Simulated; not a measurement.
# What PBE and CCSD(T) cost for GaGeH4F

GaGeH4F has 7 atoms, and is taken here with a charge of +1 and with spin multiplicity 2. A run at the CCSD(T)/def2-TZVPP level (183 basis functions) took 7.0 s, on one NVIDIA H100 GPU and 2 threads of an AMD EPYC 7R13 (Zen 3). Every run below took under a minute.

Neighbour distances: Ga–Ge 2.45 Å, Ge–F 1.76 Å, Ge–H 1.54 Å, Ga–H 1.57 Å. Single points, run with an electronic-structure code. Settings: unrestricted.

| Method | Basis | Energy (hartree) | Correlation energy (hartree) | Wall time | Hardware | Notes |
| --- | --- | --- | --- | --- | --- | --- |
| PBE-D4 | def2-TZVPP (183 functions) | −4103.10745 | – | 4.1 s | 2 threads, AMD EPYC 7R13 (Zen 3) |  |
| r²SCAN-D4 | def2-TZVPP (183 functions) | −4103.74747 | – | 11 s | 2 threads, AMD EPYC 7R13 (Zen 3) |  |
| B3LYP-D4 | def2-TZVPP (183 functions) | −4103.91483 | – | 8.0 s | 2 threads, AMD EPYC 7R13 (Zen 3) |  |
| PBE0-D4 | def2-TZVPP (183 functions) | −4103.19353 | – | 7.5 s | 2 threads, AMD EPYC 7R13 (Zen 3) |  |
| ωB97M-V | def2-TZVPP (183 functions) | −4103.54218 | – | 21 s | 2 threads, AMD EPYC 7R13 (Zen 3) |  |
| B2PLYP | def2-TZVPP (183 functions) | −4103.01257 | – | 17 s | 2 threads, AMD EPYC 7R13 (Zen 3) | 19 frozen orbitals |
| MP2 | def2-QZVPP (355 functions) | −4101.44010 | −1.24822 | 11 s | 1 × NVIDIA H100 + 2 threads, AMD EPYC 7R13 (Zen 3) | 19 frozen orbitals |
| CCSD(T) | def2-TZVPP (183 functions) | −4100.86040 | −0.75772 | 7.0 s | 1 × NVIDIA H100 + 2 threads, AMD EPYC 7R13 (Zen 3) | 19 frozen orbitals |

No ratio to PBE-D4/def2-TZVPP is drawn for the higher levels, because of different hardware or settings or searches for a lower state.

The CCSD(T)/def2-TZVPP run was launched with `dft run in.yaml --threads 2 --pin off --events-out ev --progress --plain --max-ram 31744MiB --backend cuda --devices 0, --max-vram 18GiB`.

Each time is the wall time of a single run on a host shared with other jobs, which makes it rough. Other jobs may have used the GPU too. The program was a development build of December 2026, and later builds may differ in speed. Unless noted, its times include a search for a lower state from other starts. Results belong to these settings; their convergence is not shown here.
